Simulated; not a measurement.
# Timings for CH8GeOSi: LDA, CCSD(T) and more

CH8GeOSi (SMILES [SiH3]C[O][GeH3]) has 12 atoms, and is taken here as neutral and with spin multiplicity 1. A run at the CCSD(T)/def2-TZVPP level (264 basis functions) finished in 3.4 min, on 4 threads of an Arm Neoverse V2. Every run below took under five minutes.

Neighbour distances include: Ge–O 1.78 Å, Si–C 1.89 Å, C–O 1.42 Å, Ge–H 1.53 to 1.54 Å. Single points, run with an electronic-structure code. Each run used 4 threads of an Arm Neoverse V2.

| Method | Basis | Energy (hartree) | Correlation energy (hartree) | HOMO–LUMO gap (eV) | Dipole (D) | Wall time | Notes |
| --- | --- | --- | --- | --- | --- | --- | --- |
| LDA | def2-TZVPP (264 functions) | −2479.39245 | – | 5.38 | – | 1.1 s |  |
| BLYP-D4 | def2-TZVPP (264 functions) | −2484.70353 | – | 5.59 | – | 1.9 s |  |
| B97M-V | def2-TZVPP (264 functions) | −2484.19866 | – | 6.25 | – | 9.0 s |  |
| r²SCAN-D4 | def2-TZVPP (264 functions) | −2484.58083 | – | 6.24 | 1.52 | 4.8 s | also forces |
| BHLYP-D4 | def2-TZVPP (264 functions) | −2484.60764 | – | 10.17 | – | 3.2 s |  |
| HSE06-D4 | def2-TZVPP (264 functions) | −2484.15298 | – | 7.21 | – | 3.4 s |  |
| PBE0-D4 | def2-TZVPP (264 functions) | −2484.16617 | – | 7.99 | – | 3.1 s |  |
| PBE-QIDH | def2-TZVPP (264 functions) | −2483.73439 | – | – | – | 5.5 s | 16 frozen orbitals |
| MP2 | def2-QZVPP (513 functions) | −2482.90328 | −1.10694 | – | – | 31 s | 16 frozen orbitals |
| RPA@PBE | def2-TZVPP (264 functions) | −2483.02447 | −1.35813 | – | – | 5.0 s | 16 frozen orbitals |
| CCSD(T) | def2-TZVPP (264 functions) | −2482.61871 | −0.87966 | – | – | 3.4 min | 16 frozen orbitals |

With matching settings and hardware, PBE-QIDH/def2-TZVPP took about 4.8 times as long as LDA/def2-TZVPP, RPA@PBE/def2-TZVPP about 4.4 times and CCSD(T)/def2-TZVPP about 180 times. No ratio to LDA/def2-TZVPP is drawn for r²SCAN-D4/def2-TZVPP or MP2/def2-QZVPP, since the runs differ in settings.

The CCSD(T)/def2-TZVPP run was launched with `dft run in.yaml --threads 4 --pin off --events-out ev --progress --plain --max-ram 10444MiB`.

Times are wall-clock times, each measured once on a host shared with other jobs, which makes it rough. The program was a development build of December 2026, and later builds may differ in speed. Unless noted, its times include a search for a lower state from other starts. Results belong to these settings; their convergence is not shown here.
